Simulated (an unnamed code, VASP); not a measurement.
# The cost of calculations on Zr2CuSb3

The system is a crystal of composition Zr2CuSb3.

Starting cell: 6 atoms, space group P-4m2, edges of 3.940, 3.940 and 8.697 Å, angles of 90°, 22.51 Å³ per atom. Relaxations of cell and atoms, run with the unnamed code. Settings: no spin polarisation.
- LDA (plane waves to 420 eV with PAW (an earlier set); 8×8×4 mesh): 85 s on 2 threads of an Intel Xeon Platinum 8375C (Ice Lake); relaxed volume 20.90 Å³/atom, no gap
- PBE (plane waves to 420 eV with PAW (an earlier set); 8×8×4 mesh): 90 s on 2 threads of an Intel Xeon Platinum 8375C (Ice Lake); relaxed volume 22.33 Å³/atom, no gap
- r²SCAN (plane waves to 500 eV with PAW (an earlier set); 8×8×4 mesh): 2.5 min on 2 threads of an Intel Xeon Platinum 8375C (Ice Lake); relaxed volume 22.17 Å³/atom, no gap
- r²SCAN (plane waves to 500 eV with PAW; 10×10×4 mesh; also fields on a grid): 11 min on 1 thread of an Arm Neoverse V2; relaxed volume 22.18 Å³/atom, no gap

No ratio to PBE is drawn for r²SCAN (8×8×4 mesh) or r²SCAN (10×10×4 mesh), since the runs differ in hardware or settings.

Another cell: 6 atoms, space group P-4m2, edges of 3.946, 3.946 and 8.710 Å, angles of 90°, 22.61 Å³ per atom. Single point with forces, stress and fields on a grid, computed with VASP 6.6.1. Settings: plane waves to 520 eV with PAW (Cu, Sb, Zr_sv); a 3×3×1 k mesh; no spin polarisation; PBE0. Result: no gap, pressure −4.1 GPa, largest force 0.274 eV/Å.

PBE0 includes a first step with PBE.

Each step of the PBE0 run was launched with `mpirun -np 1 vasp_std > vasp.out`.

Each time is the wall time of a single run on a host shared with other jobs, which makes it rough. The unnamed code was a development build of December 2026, and later builds may differ in speed. The 3×3×1 mesh is coarse, and a denser one would cost more. Results belong to these settings; their convergence is not shown here.
